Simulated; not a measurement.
# TiAl9: results and run times by method

TiAl9 has 10 atoms, and is taken here as neutral and with spin multiplicity 2. A run at the MP2/def2-SVP level (193 basis functions) took 46 s, on 4 threads of an Arm Neoverse V1, building on an earlier run. Every run below took under five minutes.

Neighbour distances: Ti–Al 2.59 to 2.85 Å, Al–Al 2.54 to 2.97 Å. Single points, computed with an electronic-structure code. Settings: unrestricted; no search from other starts. Hardware for each run: 4 threads of an Arm Neoverse V1.

| Method | Basis | Energy (hartree) | Correlation energy (hartree) | Dipole (D) | Wall time | Notes |
| --- | --- | --- | --- | --- | --- | --- |
| PBE-D4 | def2-TZVP (378 functions) | −3030.10596 | – | – | 43 s | started from an earlier run |
| r²SCAN-D4 | def2-TZVP (378 functions) | −3031.21431 | – | 2.83 | 4.3 min | started from an earlier run; also forces |
| HF | 6-31G (144 functions) | −3025.25853 | – | – | 27 s |  |
| B3LYP-D4 | 6-31G (144 functions) | −3031.24167 | – | – | 35 s |  |
| BHLYP-D4 | def2-TZVP (378 functions) | −3031.35051 | – | – | 3.1 min | started from an earlier run |
| PBE0-D4 | def2-TZVP (378 functions) | −3030.26639 | – | – | 2.5 min | started from an earlier run |
| MP2 | def2-SVP (193 functions) | −3025.60882 | −0.85180 | – | 46 s | 50 frozen orbitals; started from an earlier run |

At the same numerical settings on the same kind of machine, B3LYP-D4/6-31G took about 1.3 times as long as HF/6-31G. No ratio to HF/6-31G is drawn for BHLYP-D4/def2-TZVP, PBE0-D4/def2-TZVP or MP2/def2-SVP, since the runs differ in settings. ⟨S²⟩ of the unrestricted determinant reaches 3.40, against 0.75 for a pure spin state.

The MP2/def2-SVP run was launched with `dft run in.yaml --threads 4 --pin off --events-out ev --progress --plain --max-ram 6963MiB`.

Times are wall-clock times, each measured once on a shared host, where other jobs can slow it. The program was a development build of December 2026, and later builds may differ in speed. Results belong to these settings; their convergence is not shown here.
